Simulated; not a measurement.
# What HF and r²SCAN cost for C2FOS

C2FOS has 5 atoms, and is taken here with a charge of −1 and with spin multiplicity 3, which need not be its ground state. A run at the r²SCAN-D4/def2-SVPD level (113 basis functions) finished in 2.2 s, on 2 threads of an Intel Xeon at 2.7 GHz. Every run below took under ten seconds.

Neighbour distances: C–S 1.62 Å, C–O 1.20 Å, C–C 1.25 Å. No bond of normal length joins C2OS and F, which come within 2.32 Å. Single points, run with an electronic-structure code. Settings: unrestricted. Each one ran with 2 threads of an Intel Xeon at 2.7 GHz.

| Method | Basis | Energy (hartree) | Wall time | Notes |
| --- | --- | --- | --- | --- |
| r²SCAN-D4 | def2-SVPD (113 functions) | −649.00200 | 2.2 s | no search from other starts |
| HF | STO-3G (29 functions) | −639.56836 | 0.82 s |  |

No cost ratio is given, since the runs differ in settings.

The r²SCAN-D4/def2-SVPD run was launched with `dft run input.yaml --threads 2 --pin off --max-ram 4350MiB --events-out events.jsonl --progress --plain --runs-dir runs`.

Each time is the wall time of a single run on a shared host, where other jobs can slow it. The times of the program are those of a development build of December 2026. Unless noted, its times include a search for a lower state from other starts. The results hold for the settings shown, and need not be converged.
